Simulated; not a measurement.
# Timings for C2H7Ge: BLYP, CCSD(T) and more

C2H7Ge (SMILES [CH2][GeH2][CH3]) has 10 atoms, and is taken here as neutral and with spin multiplicity 2. A run at the CCSD(T)/def2-TZVPP level (208 basis functions) needed 4.0 min, on 4 threads of an Arm Neoverse V1. Every run below took under five minutes.

Neighbour distances: Ge–C 1.92 to 1.95 Å, Ge–H 1.54 to 1.55 Å, C–H 1.08 to 1.09 Å. Single points, run with an electronic-structure code. Settings: unrestricted. Each one ran with 4 threads of an Arm Neoverse V1.

| Method | Basis | Energy (hartree) | Correlation energy (hartree) | Dipole (D) | Wall time | Notes |
| --- | --- | --- | --- | --- | --- | --- |
| BLYP-D4 | def2-TZVPP (208 functions) | −2157.40515 | – | – | 2.3 s |  |
| revPBE-D4 | def2-TZVPP (208 functions) | −2157.22531 | – | – | 2.3 s |  |
| B97M-V | def2-TZVPP (208 functions) | −2157.00879 | – | – | 11 s |  |
| r²SCAN-D4 | def2-TZVPP (208 functions) | −2157.33698 | – | 0.65 | 5.5 s | also forces |
| CAM-B3LYP-D4 | def2-TZVPP (208 functions) | −2157.46936 | – | – | 3.8 s |  |
| HSE06-D4 | def2-TZVPP (208 functions) | −2157.02805 | – | – | 3.7 s |  |
| PBE0-D4 | def2-TZVPP (208 functions) | −2157.03360 | – | – | 3.4 s |  |
| B2PLYP | def2-TZVPP (208 functions) | −2156.94229 | – | – | 4.9 s | 11 frozen orbitals |
| MP2 | def2-QZVPP (413 functions) | −2156.08530 | −0.87403 | – | 21 s | 11 frozen orbitals |
| RPA@PBE | def2-TZVPP (208 functions) | −2156.12759 | −1.00942 | – | 4.1 s | 11 frozen orbitals |
| CCSD(T) | def2-TZVPP (208 functions) | −2155.81743 | −0.65185 | – | 4.0 min | 11 frozen orbitals |

No ratio to BLYP-D4/def2-TZVPP is drawn for the higher levels, because of different settings or searches for a lower state.

The CCSD(T)/def2-TZVPP run was launched with `dft run in.yaml --threads 4 --pin off --events-out ev --progress --plain --max-ram 10444MiB`.

Each time is the wall time of a single run on a host shared with other jobs, which makes it rough. The program was a development build of December 2026, and later builds may differ in speed. Unless noted, its times include a search for a lower state from other starts. The results hold for the settings shown, and need not be converged.
